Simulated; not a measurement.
# The cost of calculations on Si3H2OF

Si3H2OF (SMILES F[SiH2][Si]O[Si]) has 7 atoms, and is taken here as neutral and with spin multiplicity 2. A run at the r²SCAN-D4/def2-SVP level (92 basis functions) needed 2.0 s, on 2 threads of an Intel Xeon 6975P-C (Granite Rapids).

Neighbour distances: Si–Si 2.27 Å, Si–F 1.64 Å, Si–O 1.60 to 1.67 Å, Si–H 1.48 Å. Single points, computed with an electronic-structure code. Settings: unrestricted. Each one ran with 2 threads of an Intel Xeon 6975P-C (Granite Rapids).

| Method | Basis | Energy (hartree) | Wall time | Notes |
| --- | --- | --- | --- | --- |
| r²SCAN-D4 | def2-SVP (92 functions) | −1044.17021 | 2.0 s | no search from other starts |
| HF | STO-3G (39 functions) | −1029.78696 | 0.76 s |  |

No ratio is drawn from the two times, since the runs differ in settings.

The r²SCAN-D4/def2-SVP run was launched with `dft run input.yaml --threads 2 --pin off --max-ram 4350MiB --events-out events.jsonl --progress --plain --runs-dir runs`.

Each time is the wall time of a single run on a shared host, where other jobs can slow it. The times of the program are those of a development build of December 2026. Unless noted, its times include a search for a lower state from other starts. The results hold for the settings shown, and need not be converged.
